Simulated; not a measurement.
How long does r²SCAN take for C5H5B2N?

C5H5B2N (SMILES BC1=CBC=C1C#N) has 13 atoms, and is taken here as neutral and with spin multiplicity 1. A run at the r²SCAN-D4/def2-SVP level (137 basis functions) needed 7.5 s, on 2 threads of an AMD EPYC (Zen 3). Every run below took under ten seconds.

Neighbour distances include: C–N 1.15 Å, C–C 1.35 to 1.52 Å, B–C 1.54 to 1.58 Å, C–H 1.08 Å. Single points, computed with an electronic-structure code. Hardware for each run: 2 threads of an AMD EPYC (Zen 3).

Method     Basis                     Energy (hartree)  HOMO–LUMO gap (eV)  Wall time  Notes
r²SCAN-D4  def2-SVP (137 functions)  −297.47957        1.73                7.5 s      no search from other starts
HF         STO-3G (45 functions)     −292.32144        –                   1.3 s

No ratio is drawn from the two times, since the runs differ in settings.

The r²SCAN-D4/def2-SVP run was launched with:
    dft run input.yaml --threads 2 --pin off --max-ram 5220MiB --events-out events.jsonl --progress --plain --runs-dir runs

Each time is the wall time of a single run on a host shared with other jobs, which makes it rough. The times of the program are those of a development build of December 2026. Unless noted, its times include a search for a lower state from other starts. The results hold for the settings shown, and need not be converged.
